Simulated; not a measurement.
# Timings for Mg3HgSe4: PBE, HSE06 and more

The system is a crystal of composition Mg3HgSe4. A run at the HSE06 level (8 atoms, 4×2×4 k mesh) finished in 3.8 min, on 4 threads of an Arm Neoverse V1. Every run below took under five minutes.

Cell: 8 atoms, space group Pmm2, edges of 4.258, 8.486 and 5.987 Å, angles of 90°, 27.04 Å³ per atom. Single points with forces, stress and bands on a path, run with an electronic-structure code. Settings: no spin polarisation. Each one ran with 4 threads of an Arm Neoverse V1.

| Method | Basis | k mesh | Gap (eV) | Pressure (GPa) | Largest force (eV/Å) | Wall time | Notes |
| --- | --- | --- | --- | --- | --- | --- | --- |
| PBE | PAW, 420 eV | 6×4×4 | 1.31 | 1.3 | 0.040 | 36 s | also fields on a grid |
| r²SCAN | PAW, 500 eV | 6×4×4 | 1.76 | 0.0 | 0.003 | 30 s |  |
| HSE06 | PAW, 420 eV | 4×2×4 | 2.19 | 0.1 | 0.068 | 3.8 min |  |
| PBE0 | PAW, 420 eV | 4×2×4 | 2.84 | 0.1 | 0.073 | 3.9 min |  |

No ratio to PBE is drawn for r²SCAN, HSE06 or PBE0, since the runs differ in settings.

Starting cell: 8 atoms, space group Pmm2, edges of 4.300, 8.559 and 6.042 Å, angles of 90°, 27.79 Å³ per atom. Relaxation of cell and atoms, computed with an electronic-structure code. Settings: plane waves to 500 eV with PAW; a 6×4×4 k mesh; no spin polarisation. r²SCAN took 92 s on 4 threads of an Arm Neoverse V1. Result: relaxed volume 27.04 Å³/atom, gap 1.76 eV.

The HSE06 run was launched with `dft run input.yaml --threads 4 --pin off --max-ram 5529MiB --backend cpu --events-out ev --progress --plain --runs-dir out`.

Each time is the wall time of a single run on a shared host, where other jobs can slow it. The program was a development build of December 2026, and later builds may differ in speed. Gaps are read on the k mesh, which can miss the band edges. Results belong to these settings; their convergence is not shown here.
